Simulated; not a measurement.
# GeS at 13 levels of theory: results, times and hardware

GeS has 2 atoms, and is taken here as neutral and with spin multiplicity 3, which need not be its ground state. A run at the CCSDT(Q)/cc-pVTZ level (77 basis functions) needed 3.0 min, on 1 thread of an Arm Neoverse V1. Every run below took under five minutes.

Neighbour distances: Ge–S 2.27 Å. Single points, run with an electronic-structure code. Settings: unrestricted. Hardware for each run: 1 thread of an Arm Neoverse V1.

| Method | Basis | Energy (hartree) | Correlation energy (hartree) | Wall time | Notes |
| --- | --- | --- | --- | --- | --- |
| LDA | cc-pVTZ (77 functions) | −2470.64810 | – | 8.0 s |  |
| PBE | cc-pVTZ (77 functions) | −2474.70221 | – | 16 s |  |
| r²SCAN | cc-pVTZ (77 functions) | −2475.14696 | – | 32 s |  |
| HF | cc-pVTZ (77 functions) | −2472.92951 | – | 7.0 s |  |
| B3LYP | cc-pVTZ (77 functions) | −2475.25178 | – | 12 s |  |
| PBE0 | cc-pVTZ (77 functions) | −2474.78536 | – | 11 s |  |
| ωB97M-V | cc-pVTZ (77 functions) | −2475.05210 | – | 38 s |  |
| B2PLYP | cc-pVTZ (77 functions) | −2474.65014 | – | 14 s | 19 frozen orbitals |
| MP2 | def2-mTZVP (58 functions) | −2473.03257 | −0.15961 | 7.0 s | 19 frozen orbitals; also forces |
| RPA@PBE | cc-pVTZ (77 functions) | −2473.29721 | −0.40084 | 27 s | 19 frozen orbitals |
| CCSD(T) | cc-pVTZ (77 functions) | −2473.17949 | −0.24998 | 43 s | 19 frozen orbitals |
| CCSDT(Q) | cc-pVTZ (77 functions) | −2473.18506 | −0.25554 | 3.0 min | 19 frozen orbitals |

No ratio to PBE/cc-pVTZ is drawn for the higher levels, because of different settings or searches for a lower state. CCSDT(Q)/cc-pVTZ lies 5.57 millihartree below CCSD(T)/cc-pVTZ.

Another geometry was used too. Neighbour distances: Ge–S 2.01 Å. Single point, run with an electronic-structure code. Settings: STO-3G (27 functions); unrestricted. full CI (14 frozen orbitals) took 2.6 s on 1 thread of an Intel Xeon 6975P-C (Granite Rapids). Result: energy −2444.89210 hartree.

The CCSDT(Q)/cc-pVTZ run was launched with `dft run in.yaml --threads 1 --pin off --events-out ev --progress --plain --max-ram 2393MiB`.

Times are wall-clock times, each measured once on a host shared with other jobs, which makes it rough. The program was a development build of December 2026, and later builds may differ in speed. Unless noted, its times include a search for a lower state from other starts. Results belong to these settings; their convergence is not shown here.
